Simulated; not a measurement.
# Al2GeH5F: results and run times by method

Al2GeH5F has 9 atoms, and is taken here as neutral and with spin multiplicity 1. A run at the r²SCAN-D4/def2-SVP level (107 basis functions) finished in 2.5 s, on 2 threads of an Arm Neoverse V1.

Neighbour distances include: Al–Ge 2.58 to 3.00 Å, Al–Al 2.52 Å, Al–F 1.66 Å, Ge–H 1.66 Å. Single points, computed with an electronic-structure code. Each run used 2 threads of an Arm Neoverse V1.
- r²SCAN-D4 (def2-SVP, 107 functions; no search from other starts): 2.5 s; energy −2664.11895 hartree
- HF (STO-3G, 46 functions): 0.24 s; energy −2630.58918 hartree

No ratio is drawn from the two times, since the runs differ in settings.

The r²SCAN-D4/def2-SVP run was launched with `dft run input.yaml --threads 2 --pin off --max-ram 4350MiB --events-out events.jsonl --progress --plain --runs-dir runs`.

Each time is the wall time of a single run on a host shared with other jobs, which makes it rough. The times of the program are those of a development build of December 2026. Unless noted, its times include a search for a lower state from other starts. Results belong to these settings; their convergence is not shown here.
